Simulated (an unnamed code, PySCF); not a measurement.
# Timings for C3H3F5O: CCSD(T) and more

C3H3F5O (SMILES FC(F)OCC(F)(F)F) has 12 atoms, and is taken here as neutral and with spin multiplicity 1. A run at the CCSD(T)/def2-SVP level (141 basis functions) needed 55 s in the unnamed code, on 4 threads of an Arm Neoverse V1.

Neighbour distances: C–F 1.33 to 1.35 Å, C–O 1.36 to 1.40 Å, C–C 1.51 Å, C–H 1.10 to 1.11 Å. Single points, computed with the unnamed code. Each one ran with 4 threads of an Arm Neoverse V1.
- PBE0 (def2-SVPD, 222 functions; also forces): 6.6 s; energy −689.41430 hartree, HOMO–LUMO gap 10.07 eV, dipole 2.58 D
- MP2 (def2-TZVPP, 321 functions; 9 frozen orbitals): 9.0 s; energy −689.67351 hartree, correlation energy −1.95038 hartree
- CCSD(T) (def2-SVP, 141 functions; 9 frozen orbitals): 55 s; energy −688.43361 hartree, correlation energy −1.55842 hartree

No ratio to PBE0/def2-SVPD is drawn for MP2/def2-TZVPP or CCSD(T)/def2-SVP, since the runs differ in settings.

Another geometry was used too. Neighbour distances: C–F 1.33 to 1.35 Å, C–O 1.36 to 1.40 Å, C–C 1.54 Å, C–H 1.09 to 1.11 Å. NMR calculation, computed with PySCF 2.14.0 (with in-house routines). Settings: pcSseg-1 (168 functions); density fitting. KT2 result: mean C shielding 75.6 ppm, mean H shielding 26.64 ppm, HOMO–LUMO gap 8.18 eV.

Another geometry was used too. Neighbour distances: C–F 1.33 to 1.36 Å, C–O 1.36 to 1.41 Å, C–C 1.53 Å, C–H 1.10 to 1.11 Å. Single point, run with the unnamed code. Settings: def2-SVP (141 functions); no search from other starts. r²SCAN-D4 took 1.9 s on 4 threads of an Arm Neoverse V1. Result: energy −689.73403 hartree.

The CCSD(T)/def2-SVP run was launched with `dft run input.yaml --threads 4 --pin off --max-ram 7830MiB --events-out events.jsonl --progress --plain --runs-dir runs`.

Each time is the wall time of a single run on a shared host, where other jobs can slow it. The unnamed code was a development build of December 2026, and later builds may differ in speed. Unless noted, its times include a search for a lower state from other starts. Results belong to these settings; their convergence is not shown here.
